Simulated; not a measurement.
How long does CCSD(T) take for GaSiH3OCl?

GaSiH3OCl (SMILES [SiH3][O][Ga][Cl]) has 7 atoms, and is taken here as neutral and with spin multiplicity 2. A run at the CCSD(T)/def2-TZVPP level (205 basis functions) needed 2.2 min, on 4 threads of an Intel Xeon Platinum 8375C (Ice Lake). Every run below took under five minutes.

Neighbour distances: Ga–Cl 2.16 Å, Ga–O 1.78 Å, Si–O 1.64 Å, Si–H 1.49 Å. Single points, computed with an electronic-structure code. Settings: unrestricted. Each one ran with 4 threads of an Intel Xeon Platinum 8375C (Ice Lake).

Method     Basis                       Energy (hartree)  Correlation energy (hartree)  Dipole (D)  Wall time  Notes
LDA        def2-TZVPP (205 functions)  −2745.48766       –                             –           1.2 s
revPBE-D4  def2-TZVPP (205 functions)  −2751.42302       –                             –           1.9 s
B97M-V     def2-TZVPP (205 functions)  −2751.13491       –                             –           7.0 s
r²SCAN-D4  def2-TZVPP (205 functions)  −2751.62239       –                             1.78        4.5 s      also forces
HSE06-D4   def2-TZVPP (205 functions)  −2751.09896       –                             –           3.7 s
PBE0-D4    def2-TZVPP (205 functions)  −2751.11723       –                             –           3.3 s
ωB97X-V    def2-TZVPP (205 functions)  −2751.40222       –                             –           7.5 s
B2PLYP     def2-TZVPP (205 functions)  −2751.06267       –                             –           4.5 s      20 frozen orbitals
MP2        def2-QZVPP (376 functions)  −2749.56989       −1.03698                      –           20 s       20 frozen orbitals
RPA@PBE    def2-TZVPP (205 functions)  −2749.60954       −1.22211                      –           4.4 s      20 frozen orbitals
CCSD(T)    def2-TZVPP (205 functions)  −2749.27154       −0.80507                      –           2.2 min    20 frozen orbitals

No ratio to LDA/def2-TZVPP is drawn for the higher levels, because of different settings or searches for a lower state.

The CCSD(T)/def2-TZVPP run was launched with:
    dft run in.yaml --threads 4 --pin off --events-out ev --progress --plain --max-ram 10444MiB

Times are wall-clock times, each measured once on a shared host, where other jobs can slow it. The times of the program are those of a development build of December 2026. Unless noted, its times include a search for a lower state from other starts. Results belong to these settings; their convergence is not shown here.
